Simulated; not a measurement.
# What r²SCAN and CCSD(T) cost for C3H6SSi

C3H6SSi (SMILES C#CC([SiH3])S) has 11 atoms, and is taken here as neutral and with spin multiplicity 1. A run at the CCSD(T)/def2-SVP level (108 basis functions) took 6.3 s, on 2 threads of an Intel Xeon 6975P-C (Granite Rapids). Every run below took under ten seconds.

Neighbour distances include: C–S 1.83 Å, Si–C 1.91 Å, C–C 1.21 to 1.45 Å, S–H 1.35 Å. Single points, run with an electronic-structure code. Each one ran with 2 threads of an Intel Xeon 6975P-C (Granite Rapids).

| Method | Basis | Energy (hartree) | Correlation energy (hartree) | Wall time | Notes |
| --- | --- | --- | --- | --- | --- |
| MP2 | def2-TZVPP (261 functions) | −804.32707 | −0.77805 | 6.6 s | 13 frozen orbitals |
| CCSD(T) | def2-SVP (108 functions) | −803.88438 | −0.70673 | 6.3 s | 13 frozen orbitals |

No ratio is drawn from the two times, since the runs differ in settings.

Another geometry was used too. Neighbour distances include: C–S 1.85 Å, Si–C 1.92 Å, C–C 1.20 to 1.43 Å, S–H 1.33 Å. Single point, run with an electronic-structure code. Settings: def2-SVP (108 functions); no search from other starts. r²SCAN-D4 took 1.6 s on 2 threads of an Intel Xeon 6975P-C (Granite Rapids). Result: energy −805.09384 hartree, HOMO–LUMO gap 5.18 eV.

The CCSD(T)/def2-SVP run was launched with `dft run input.yaml --threads 2 --pin off --max-ram 5220MiB --events-out events.jsonl --progress --plain --runs-dir runs`.

Each time is the wall time of a single run on a shared host, where other jobs can slow it. The times of the program are those of a development build of December 2026. Unless noted, its times include a search for a lower state from other starts. The results hold for the settings shown, and need not be converged.
